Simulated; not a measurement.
# CuAl4 at 9 levels of theory: results, times and hardware

CuAl4 has 5 atoms, and is taken here with a charge of +1 and with spin multiplicity 1. A run at the CCSD(T)/def2-TZVPP level (232 basis functions) took 66 s, on 4 threads of an Arm Neoverse V1, building on an earlier run. Every run below took under five minutes.

Neighbour distances: Cu–Al 2.40 to 2.49 Å, Al–Al 2.47 to 2.96 Å. Single points, run with an electronic-structure code. Settings: no search from other starts. Each run used 4 threads of an Arm Neoverse V1.

| Method | Basis | Energy (hartree) | Correlation energy (hartree) | HOMO–LUMO gap (eV) | Wall time | Notes |
| --- | --- | --- | --- | --- | --- | --- |
| PBE-D4 | def2-TZVP (193 functions) | −2609.27485 | – | 0.62 | 3.2 s | started from an earlier run; also forces |
| r²SCAN-D4 | def2-TZVP (193 functions) | −2609.90287 | – | 0.71 | 6.5 s | started from an earlier run |
| HF | STO-3G (54 functions) | −2576.12251 | – | 5.61 | 0.45 s |  |
| HSE06-D4 | def2-TZVP (193 functions) | −2609.30804 | – | 1.15 | 4.3 s | started from an earlier run |
| PBE0-D4 | def2-TZVP (193 functions) | −2609.33291 | – | 1.85 | 4.4 s | started from an earlier run |
| ωB97M-V | def2-TZVP (193 functions) | −2609.87034 | – | 5.09 | 15 s | started from an earlier run |
| MP2 | def2-TZVP (193 functions) | −2607.06138 | −0.71171 | – | 3.4 s | 29 frozen orbitals; started from an earlier run |
| RPA@PBE | def2-TZVP (193 functions) | −2607.28863 | −1.03482 | – | 6.5 s | 29 frozen orbitals; started from an earlier run |
| CCSD(T) | def2-TZVPP (232 functions) | −2607.14379 | −0.79353 | – | 66 s | 29 frozen orbitals; started from an earlier run |

No ratio to PBE-D4/def2-TZVP is drawn for the higher levels, since the runs differ in settings.

The CCSD(T)/def2-TZVPP run was launched with `dft run in.yaml --threads 4 --pin off --events-out ev --progress --plain --max-ram 4787MiB`.

Each time is the wall time of a single run on a shared host, where other jobs can slow it. The times of the program are those of a development build of December 2026. The results hold for the settings shown, and need not be converged.
